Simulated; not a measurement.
# Timings for InAlNH3F: HF and r²SCAN

InAlNH3F has 7 atoms, and is taken here as neutral and with spin multiplicity 2. A run at the r²SCAN-D4/def2-SVP level (87 basis functions) finished in 3.3 s, on 2 threads of an Arm Neoverse V2. Every run below took under ten seconds.

Neighbour distances include: In–Al 2.81 Å, Al–F 1.73 Å, Al–N 1.89 Å, Al–H 1.56 Å. Single points, computed with an electronic-structure code. Settings: unrestricted. Hardware for each run: 2 threads of an Arm Neoverse V2.
- r²SCAN-D4 (def2-SVP, 87 functions; no search from other starts; core potential): 3.3 s; energy −588.84054 hartree
- HF (STO-3G, 49 functions): 1.4 s; energy −6075.40109 hartree

No ratio is drawn from the two times, since the runs differ in settings.

The r²SCAN-D4/def2-SVP run was launched with `dft run input.yaml --threads 2 --pin off --max-ram 4350MiB --events-out events.jsonl --progress --plain --runs-dir runs`.

Times are wall-clock times, each measured once on a host shared with other jobs, which makes it rough. The program was a development build of December 2026, and later builds may differ in speed. Unless noted, its times include a search for a lower state from other starts. The results hold for the settings shown, and need not be converged.
